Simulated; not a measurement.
How long does CCSD(T) take for CH5BSe?

CH5BSe has 8 atoms, and is taken here as neutral and with spin multiplicity 1. A run at the CCSD(T)/def2-TZVPP level (180 basis functions) needed 47 s, on 2 threads of an Arm Neoverse V2. Every run below took under a minute.

Neighbour distances include: C–Se 2.00 Å, B–Se 2.24 Å, B–C 1.55 Å, Se–H 1.47 Å. Single points, run with an electronic-structure code. Settings: def2-TZVPP (180 functions). Each run used 2 threads of an Arm Neoverse V2.

Method     Energy (hartree)  Correlation energy (hartree)  HOMO–LUMO gap (eV)  Wall time  Notes
PBE-D4     −2467.06261       –                             –                   1.6 s
r²SCAN-D4  −2467.46806       –                             –                   3.7 s
B3LYP-D4   −2467.57708       –                             –                   2.4 s
PBE0-D4    −2467.15508       –                             7.16                2.3 s
ωB97M-V    −2467.34084       –                             –                   8.0 s
CCSD(T)    −2465.92919       −0.62240                      –                   47 s       11 frozen orbitals

On like hardware and at like settings, r²SCAN-D4 took about 2.3 times as long as PBE-D4, ωB97M-V about 5.0 times and CCSD(T) about 29 times.

The CCSD(T) run was launched with:
    dft run in.yaml --threads 2 --pin off --events-out ev --progress --plain --max-ram 4352MiB

Times are wall-clock times, each measured once on a shared host, where other jobs can slow it. The times of the program are those of a development build of December 2026. Unless noted, its times include a search for a lower state from other starts. Results belong to these settings; their convergence is not shown here.
